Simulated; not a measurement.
C3H6K: results and run times by method

C3H6K (SMILES CC[CH][K]) has 10 atoms, and is taken here as neutral and with spin multiplicity 2. A run at the CCSD(T)/def2-SVP level (96 basis functions) finished in 23 s, on 2 threads of an Arm Neoverse V2.

Neighbour distances: K–C 2.66 Å, C–C 1.51 to 1.55 Å, C–H 1.11 to 1.12 Å. Single points, run with an electronic-structure code. Settings: unrestricted. Each run used 2 threads of an Arm Neoverse V2.

Method   Basis                       Energy (hartree)  Correlation energy (hartree)  Dipole (D)  Wall time  Notes
PBE0     def2-TZVPD (201 functions)  −717.47558        –                             7.47        9.3 s      also forces
MP2      def2-TZVPP (210 functions)  −716.87205        −0.67358                      –           16 s       8 frozen orbitals
CCSD(T)  def2-SVP (96 functions)     −716.52300        −0.52840                      –           23 s       8 frozen orbitals

No ratio to PBE0/def2-TZVPD is drawn for MP2/def2-TZVPP or CCSD(T)/def2-SVP, since the runs differ in settings.

Another geometry was used too. Neighbour distances: K–C 2.70 Å, C–C 1.49 to 1.53 Å, C–H 1.09 to 1.11 Å. Single point, run with an electronic-structure code. Settings: def2-SVP (96 functions); unrestricted; no search from other starts. r²SCAN-D4 took 3.9 s on 2 threads of an Arm Neoverse V2. Result: energy −717.47438 hartree.

The CCSD(T)/def2-SVP run was launched with:
    dft run input.yaml --threads 2 --pin off --max-ram 4350MiB --events-out events.jsonl --progress --plain --runs-dir runs

Times are wall-clock times, each measured once on a shared host, where other jobs can slow it. The times of the program are those of a development build of December 2026. Unless noted, its times include a search for a lower state from other starts. Results belong to these settings; their convergence is not shown here.
